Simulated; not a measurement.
# Timings for CdSi23O48: PBE, HSE06 and more

The system is a supercell of composition CdSi23O48 with a charge of −2 per cell. A run at the HSE06 level (72 atoms, 1×1×1 shifted k mesh) took 2.2 min, on 7 threads of an Arm Neoverse V2. Every run below took under five minutes.

Cell: 72 atoms, edges of 8.389, 8.389 and 8.036 Å, angles of 90°, 7.85 Å³ per atom. Single points with forces, populations and analysis of states, run with an electronic-structure code. Settings: a 1×1×1 shifted k mesh; no spin polarisation; symmetry off.

| Method | Basis | Gap (eV) | Largest force (eV/Å) | Wall time | Hardware |
| --- | --- | --- | --- | --- | --- |
| LDA | PAW, 420 eV | 5.54 | 0.209 | 3.7 s | 1 × NVIDIA H100 + 4 threads, AMD EPYC 7R13 (Zen 3) |
| PBE | PAW, 420 eV | 5.57 | 0.079 | 5.0 s | 1 × NVIDIA H100 + 4 threads, AMD EPYC 7R13 (Zen 3) |
| r²SCAN | PAW, 500 eV | 6.45 | 0.338 | 5.2 s | 1 × NVIDIA H100 + 4 threads, AMD EPYC 7R13 (Zen 3) |
| HSE06 | PAW, 420 eV | 7.65 | 0.422 | 2.2 min | 7 threads, Arm Neoverse V2 |
| PBE0 | PAW, 420 eV | 8.43 | 0.430 | 18 s | 1 × NVIDIA H100 + 4 threads, AMD EPYC 7R13 (Zen 3) |

No ratio to PBE is drawn for r²SCAN, HSE06 or PBE0, because of different hardware or settings or a GPU on a shared host. From PBE to HSE06 the gap goes from 5.57 to 7.65 eV.

Another structure of this composition, at the start: 72 atoms, edges of 9.902, 9.902 and 10.886 Å, angles of 90°, 90° and 120°, 12.84 Å³ per atom. Relaxation of the atoms, run with an electronic-structure code. Further output: populations and analysis of states. Settings: plane waves to 420 eV with PAW; a 1×1×1 shifted k mesh; no spin polarisation; symmetry off. HSE06 took 31 s on one NVIDIA GB200 GPU and 8 threads of an Arm Neoverse V2. Result: gap 6.88 eV.

The HSE06 (single point) run was launched with `dft run in.yaml --threads 7 --pin off --max-ram 13300MiB --runs-dir r --events-out ev --progress --plain`.

Each time is the wall time of a single run on a host shared with other jobs, which makes it rough. Other jobs may have used the GPU too. The times of the program are those of a development build of December 2026. Gaps lie between the cell's highest filled and lowest empty level on the k mesh. The 1×1×1 mesh is coarse, and a denser one would cost more. Results belong to these settings; their convergence is not shown here.
